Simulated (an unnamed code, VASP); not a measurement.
# NaI: PBEsol and r²SCAN

The system is a periodic cell of composition NaI. A relaxation of cell and atoms at the r²SCAN+rVV10 level (4 atoms, 6×6×6 k mesh) needed 67 s in the unnamed code, on 2 threads of an Intel Xeon 6975P-C (Granite Rapids).

Starting cell: 4 atoms, edges of 8.703, 8.703 and 4.535 Å, angles of 121.3°, 121.3° and 29.1°, 35.18 Å³ per atom. Relaxation of cell and atoms, computed with the unnamed code. Settings: plane waves to 500 eV with PAW; a 6×6×6 k mesh; no spin polarisation. r²SCAN+rVV10 took 67 s on 2 threads of an Intel Xeon 6975P-C (Granite Rapids). Result: relaxed volume 34.80 Å³/atom, gap 3.92 eV.

The cell is the same as at the start above. Single point with forces and stress, run with VASP 6.6.1. Settings: plane waves to 520 eV with PAW (I, Na_pv); a 6×6×4 k mesh; no spin polarisation; PBEsol, with 1 MPI rank on an Intel Xeon 6975P-C (Granite Rapids). Result: gap 3.25 eV, pressure 0.0 GPa, largest force 0.005 eV/Å.

The r²SCAN+rVV10 run was launched with `dft run input.yaml --threads 2 --pin off --max-ram 2211MiB --backend cpu --events-out ev --progress --plain --runs-dir out`.

Times are wall-clock times, each measured once on a host shared with other jobs, which makes it rough. The times of the unnamed code are those of a development build of December 2026. Gaps are read on the k mesh, which can miss the band edges. Results belong to these settings; their convergence is not shown here.
